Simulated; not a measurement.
# What PBE and PBE0 cost for C2H5B3

C2H5B3 has 10 atoms, and is taken here as neutral and with spin multiplicity 3, which need not be its ground state. A run at the PBE0-D4/def2-TZVP level (185 basis functions) took 5.5 s, on 4 threads of an Arm Neoverse V2. Every run below took under ten seconds.

Neighbour distances include: C–C 1.51 Å, B–C 1.51 to 1.74 Å, B–B 1.70 to 1.85 Å, C–H 1.08 to 1.09 Å. Single points, run with an electronic-structure code. Settings: def2-TZVP (185 functions); unrestricted; no search from other starts. Each one ran with 4 threads of an Arm Neoverse V2.
- PBE-D4 (started from an earlier run): 2.9 s; energy −153.37206 hartree
- r²SCAN-D4 (started from an earlier run): 6.0 s; energy −153.50253 hartree
- PBE0-D4: 5.5 s; energy −153.40030 hartree

No ratio to PBE-D4 is drawn for r²SCAN-D4 or PBE0-D4, because of different settings or a start from an earlier run.

The PBE0-D4 run was launched with `dft run in.yaml --threads 4 --pin off --events-out ev --progress --plain --max-ram 3916MiB`.

Each time is the wall time of a single run on a host shared with other jobs, which makes it rough. The program was a development build of December 2026, and later builds may differ in speed. Results belong to these settings; their convergence is not shown here.
